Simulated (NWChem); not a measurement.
# The cost of calculations on AgNH4S

AgNH4S (SMILES [NH3+][Ag-][SH]) has 7 atoms, and is taken here as neutral and with spin multiplicity 1. A run at the r²SCAN/def2-SVP level (83 basis functions) finished in 42 s in NWChem, on 1 thread of an Intel Xeon Platinum 8488C (Sapphire Rapids). Every run below took under a minute.

Neighbour distances: Ag–S 2.30 Å, Ag–N 2.18 Å, S–H 1.34 Å, N–H 1.01 Å. Single points with forces, run with NWChem 7.3.0. Each one ran with 1 thread of an Intel Xeon Platinum 8488C (Sapphire Rapids).
- SVWN5 (def2-SVPD; core potential): 25 s; energy −600.12243 hartree
- r²SCAN (def2-SVP, 83 functions; core potential): 42 s; energy −602.18654 hartree, HOMO–LUMO gap 3.52 eV, dipole 8.38 D
- HF (3-21G, 66 functions): 10 s; energy −5625.57246 hartree

No ratio to SVWN5/def2-SVPD is drawn for r²SCAN/def2-SVP, since the runs differ in settings.

The r²SCAN/def2-SVP run was launched with `python run.py`.

Each time is the wall time of a single run on a host shared with other jobs, which makes it rough. The results hold for the settings shown, and need not be converged.
